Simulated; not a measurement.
# What PBEsol and r²SCAN cost for Zn3Ga3Al2N8

The system is a crystal of composition Zn3Ga3Al2N8. A relaxation of cell and atoms at the r²SCAN level (16 atoms, 8×8×8 k mesh) finished in 5.3 min, on 2 threads of a virtual AMD Turin (Zen 5). Every run below took under ten minutes.

Starting cell: 16 atoms, space group R3m, edges of 6.338 Å, angles of 60°, 11.25 Å³ per atom. Relaxation of cell and atoms, computed with an electronic-structure code. Settings: plane waves to 500 eV with PAW; an 8×8×8 k mesh; no spin polarisation. r²SCAN took 5.3 min on 2 threads of a virtual AMD Turin (Zen 5). Result: relaxed volume 11.27 Å³/atom, no gap.

Starting cell: 16 atoms, space group F222, edges of 6.332 Å, angles of 60°, 11.22 Å³ per atom. Relaxation of cell and atoms, run with an electronic-structure code. Settings: plane waves to 420 eV with PAW; an 8×8×8 k mesh; no spin polarisation. PBEsol took 3.2 min on 2 threads of an Intel Xeon 6975P-C (Granite Rapids). Result: relaxed volume 11.25 Å³/atom, no gap.

The r²SCAN run was launched with `dft run input.yaml --threads 2 --pin off --max-ram 5120MiB --backend cpu --events-out ev --progress --plain --runs-dir out`.

Each time is the wall time of a single run on a shared host, where other jobs can slow it. The times of the program are those of a development build of December 2026. The results hold for the settings shown, and need not be converged.
